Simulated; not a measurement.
# The cost of calculations on C2H7AlClN

C2H7AlClN has 12 atoms, and is taken here as neutral and with spin multiplicity 1. A run at the CCSD(T)/def2-SVP level (113 basis functions) needed 20 s, on 2 threads of an AMD EPYC (Zen 3). Every run below took under a minute.

Neighbour distances include: Al–Cl 2.14 Å, Al–N 2.01 Å, Al–C 1.95 Å, C–N 1.52 Å. Single points, run with an electronic-structure code. Each run used 2 threads of an AMD EPYC (Zen 3).

| Method | Basis | Energy (hartree) | Correlation energy (hartree) | Wall time | Notes |
| --- | --- | --- | --- | --- | --- |
| MP2 | def2-TZVPP (275 functions) | −836.67600 | −0.83598 | 17 s | 13 frozen orbitals |
| CCSD(T) | def2-SVP (113 functions) | −836.17712 | −0.73086 | 20 s | 13 frozen orbitals |

No ratio is drawn from the two times, since the runs differ in settings.

Another geometry was used too. Neighbour distances include: Al–Cl 2.04 Å, Al–N 2.06 Å, Al–C 1.98 to 2.00 Å, C–N 1.53 Å. Single point, computed with an electronic-structure code. Settings: def2-SVP (113 functions); no search from other starts. r²SCAN-D4 took 4.5 s on 2 threads of an AMD EPYC (Zen 3). Result: energy −837.43072 hartree, HOMO–LUMO gap 6.34 eV.

The CCSD(T)/def2-SVP run was launched with `dft run input.yaml --threads 2 --pin off --max-ram 5220MiB --events-out events.jsonl --progress --plain --runs-dir runs`.

Times are wall-clock times, each measured once on a host shared with other jobs, which makes it rough. The times of the program are those of a development build of December 2026. Unless noted, its times include a search for a lower state from other starts. Results belong to these settings; their convergence is not shown here.
